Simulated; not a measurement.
# The cost of calculations on C4H4Cl2

C4H4Cl2 (SMILES C#CCC(Cl)Cl) has 10 atoms, and is taken here as neutral and with spin multiplicity 1. A run at the r²SCAN-D4/def2-SVP level (112 basis functions) needed 1.6 s, on 2 threads of an Intel Xeon at 2.7 GHz. Every run below took under ten seconds.

Neighbour distances: C–Cl 1.78 Å, C–C 1.20 to 1.52 Å, C–H 1.05 to 1.09 Å. Single points, computed with an electronic-structure code. Each run used 2 threads of an Intel Xeon at 2.7 GHz.

| Method | Basis | Energy (hartree) | Wall time | Notes |
| --- | --- | --- | --- | --- |
| r²SCAN-D4 | def2-SVP (112 functions) | −1074.59818 | 1.6 s | no search from other starts |
| HF | STO-3G (42 functions) | −1061.01223 | 0.35 s |  |

No cost ratio is given, since the runs differ in settings.

The r²SCAN-D4/def2-SVP run was launched with `dft run input.yaml --threads 2 --pin off --max-ram 4350MiB --events-out events.jsonl --progress --plain --runs-dir runs`.

Each time is the wall time of a single run on a host shared with other jobs, which makes it rough. The program was a development build of December 2026, and later builds may differ in speed. Unless noted, its times include a search for a lower state from other starts. The results hold for the settings shown, and need not be converged.
